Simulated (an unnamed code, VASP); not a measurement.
# The cost of calculations on ThIn3

The system is a crystal of composition ThIn3. A run at the HSE06 level (4 atoms, 4×4×4 k mesh) took 27 min in VASP, with 4 MPI ranks on an Intel Xeon Platinum 8259CL (Cascade Lake).

Cell: 4 atoms, space group Pm-3m, edges of 4.867 Å, angles of 90°, 28.83 Å³ per atom. Single points, run with VASP 6.6.1. Settings: no spin polarisation.
- PBE (plane waves to 500 eV with PAW (In_d, Th); 8×8×8 mesh; also fields on a grid): 2.1 min with 1 MPI rank on an Intel Xeon; no gap, pressure −4.1 GPa
- r²SCAN (plane waves to 800 eV with PAW (In_d, Th); 8×8×8 mesh): 11 min with 1 MPI rank on an Intel Xeon; no gap, pressure −5.1 GPa
- HSE06 (plane waves to 400 eV with PAW (In_d, Th); 4×4×4 mesh; also fields on a grid): 27 min with 4 MPI ranks on an Intel Xeon Platinum 8259CL (Cascade Lake); no gap, pressure −5.7 GPa

No ratio to PBE is drawn for r²SCAN or HSE06, since the runs differ in hardware or settings. The times of r²SCAN and HSE06 include a first step with PBE, which took 3.3 min and 16 s.

The cell is the same as above. Single points with forces and stress, computed with the unnamed code. Settings: no spin polarisation.
- PBE (plane waves to 420 eV with PAW; 4×4×4 mesh): no gap, pressure −4.3 GPa
- r²SCAN (plane waves to 500 eV with PAW; 6×6×6 mesh): no gap, pressure −5.4 GPa
- HSE06 (plane waves to 420 eV with PAW; 4×4×4 mesh): no gap, pressure −5.7 GPa

No ratio to PBE is drawn for r²SCAN or HSE06, because of different hardware or settings or a very short run.

Each step of the HSE06 (VASP) run was launched with `mpirun -np 4 vasp_std > vasp.out`.

Times are wall-clock times, each measured once on a host shared with other jobs, which makes it rough. The results hold for the settings shown, and need not be converged.
